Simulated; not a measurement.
# CHFINaSi at 2 levels of theory: results, times and hardware

CHFINaSi has 6 atoms, and is taken here as neutral and with spin multiplicity 1. A run at the r²SCAN-D4/def2-SVP level (92 basis functions) needed 4.2 s, on 1 thread of an Arm Neoverse V1. Every run below took under ten seconds.

Neighbour distances include: Si–I 2.55 Å, Na–Si 2.71 Å, Si–C 1.76 Å, Na–F 2.77 Å. Single points, computed with an electronic-structure code. Each run used 1 thread of an Arm Neoverse V1.
- r²SCAN-D4 (def2-SVP, 92 functions; no search from other starts; core potential): 4.2 s; energy −887.77325 hartree
- HF (STO-3G, 56 functions): 0.76 s; energy −7432.13158 hartree

No cost ratio is given, since the runs differ in settings.

The r²SCAN-D4/def2-SVP run was launched with `dft run input.yaml --threads 1 --pin off --max-ram 2610MiB --events-out events.jsonl --progress --plain --runs-dir runs`.

Each time is the wall time of a single run on a host shared with other jobs, which makes it rough. The times of the program are those of a development build of December 2026. Unless noted, its times include a search for a lower state from other starts. The results hold for the settings shown, and need not be converged.
